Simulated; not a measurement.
# C10H8AlCl2 at 3 levels of theory: results, times and hardware

C10H8AlCl2 has 21 atoms, and is taken here as neutral and with spin multiplicity 2. A run at the PBE0-D4/def2-SVP level (234 basis functions) took 29 s, on 4 threads of an Arm Neoverse V2. Every run below took under a minute.

Neighbour distances: C–Cl 1.72 Å, Al–C 2.15 to 2.21 Å, C–C 1.44 Å, C–H 1.10 Å. Single points, computed with an electronic-structure code. Settings: def2-SVP (234 functions); unrestricted; no search from other starts. Each run used 4 threads of an Arm Neoverse V2.

| Method | Energy (hartree) | Wall time | Notes |
| --- | --- | --- | --- |
| PBE-D4 | −1546.98923 | 16 s | started from an earlier run |
| PBE0-D4 | −1547.12147 | 29 s |  |
| r²SCANh-D4 | −1547.64085 | 43 s | started from an earlier run |

No ratio to PBE-D4 is drawn for PBE0-D4 or r²SCANh-D4, because of different settings or a start from an earlier run.

The PBE0-D4 run was launched with `dft run in.yaml --threads 4 --pin off --events-out ev --progress --plain --max-ram 6963MiB`.

Times are wall-clock times, each measured once on a host shared with other jobs, which makes it rough. The program was a development build of December 2026, and later builds may differ in speed. Results belong to these settings; their convergence is not shown here.
